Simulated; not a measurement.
# What ωB97 and ωB97M-V cost for C2H7ClFNSZr

C2H7ClFNSZr has 14 atoms, and is taken here as neutral and with spin multiplicity 3, which need not be its ground state. A run at the ωB97M-V/def2-mTZVPP level (208 basis functions) finished in 2.4 min, on 2 threads of an AMD EPYC 7R13 (Zen 3).

Neighbour distances include: Zr–Cl 2.37 Å, Zr–S 2.45 Å, Zr–F 1.90 Å, Zr–N 1.99 Å. Single points, computed with an electronic-structure code. Settings: unrestricted. Hardware for each run: 2 threads of an AMD EPYC 7R13 (Zen 3).

| Method | Basis | Energy (hartree) | Dipole (D) | Wall time | Notes |
| --- | --- | --- | --- | --- | --- |
| ωB97 | STO-3G (72 functions) | −4586.07960 | 8.00 | 23 s | also forces |
| ωB97M-V | def2-mTZVPP (208 functions) | −1140.44002 | – | 2.4 min | core potential |

No ratio is drawn from the two times, since the runs differ in settings.

The ωB97M-V/def2-mTZVPP run was launched with `dft run in.yaml --threads 2 --pin off --events-out ev --progress --plain --max-ram 31744MiB --backend cpu`.

Each time is the wall time of a single run on a shared host, where other jobs can slow it. The times of the program are those of a development build of December 2026. Unless noted, its times include a search for a lower state from other starts. Results belong to these settings; their convergence is not shown here.
